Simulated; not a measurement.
# Timings for V6GeSi: PBE, r²SCAN and more

The system is a crystal of composition V6GeSi. A run at the r²SCAN level (8 atoms, 8×8×8 k mesh) needed 1.7 min, on 2 threads of an Intel Xeon at 2.5 GHz (Skylake/Cascade Lake).

Cell: 8 atoms, space group Pm-3, edges of 4.710 Å, angles of 90°, 13.06 Å³ per atom. Single points with forces and stress, run with an electronic-structure code. Settings: no spin polarisation.

| Method | Basis | k mesh | Gap (eV) | Pressure (GPa) | Largest force (eV/Å) | Wall time | Hardware | Notes |
| --- | --- | --- | --- | --- | --- | --- | --- | --- |
| LDA | PAW, 420 eV | 8×8×8 | none | −10.0 | 0.161 | 68 s | 2 threads, Intel Xeon at 2.5 GHz (Skylake/Cascade Lake) | also Bader charges and fields on a grid |
| PBE | PAW, 420 eV | 4×4×4 | none | 2.2 | 0.148 | 2.4 s | 1 thread, Intel Xeon 6975P-C (Granite Rapids) |  |
| r²SCAN | PAW, 500 eV | 8×8×8 | none | −0.7 | 0.046 | 1.7 min | 2 threads, Intel Xeon at 2.5 GHz (Skylake/Cascade Lake) | also Bader charges and fields on a grid |

No ratio to PBE is drawn for r²SCAN, since the runs differ in hardware and settings.

The r²SCAN run was launched with `dft run input.yaml --threads 2 --pin off --max-ram 4096MiB --backend cpu --events-out ev --progress --plain --runs-dir out`.

Times are wall-clock times, each measured once on a shared host, where other jobs can slow it. The program was a development build of December 2026, and later builds may differ in speed. Results belong to these settings; their convergence is not shown here.
